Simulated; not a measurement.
# GeSiF2: results and run times by method

GeSiF2 (SMILES F[Si]#[Ge][F]) has 4 atoms, and is taken here as neutral and with spin multiplicity 1. A run at the r²SCAN-D4/def2-SVP level (78 basis functions) finished in 1.8 s, on 1 thread of an Intel Xeon Platinum 8259CL (Cascade Lake). Every run below took under ten seconds.

Neighbour distances: Ge–Si 2.48 Å, Ge–F 1.86 Å, Si–F 1.71 Å. Single points, computed with an electronic-structure code. Each run used 1 thread of an Intel Xeon Platinum 8259CL (Cascade Lake).
- r²SCAN-D4 (def2-SVP, 78 functions; no search from other starts): 1.8 s; energy −2565.55385 hartree, HOMO–LUMO gap 0.96 eV
- HF (STO-3G, 37 functions): 0.38 s; energy −2533.33083 hartree

No cost ratio is given, since the runs differ in settings.

The r²SCAN-D4/def2-SVP run was launched with `dft run input.yaml --threads 1 --pin off --max-ram 2610MiB --events-out events.jsonl --progress --plain --runs-dir runs`.

Each time is the wall time of a single run on a shared host, where other jobs can slow it. The program was a development build of December 2026, and later builds may differ in speed. Unless noted, its times include a search for a lower state from other starts. Results belong to these settings; their convergence is not shown here.
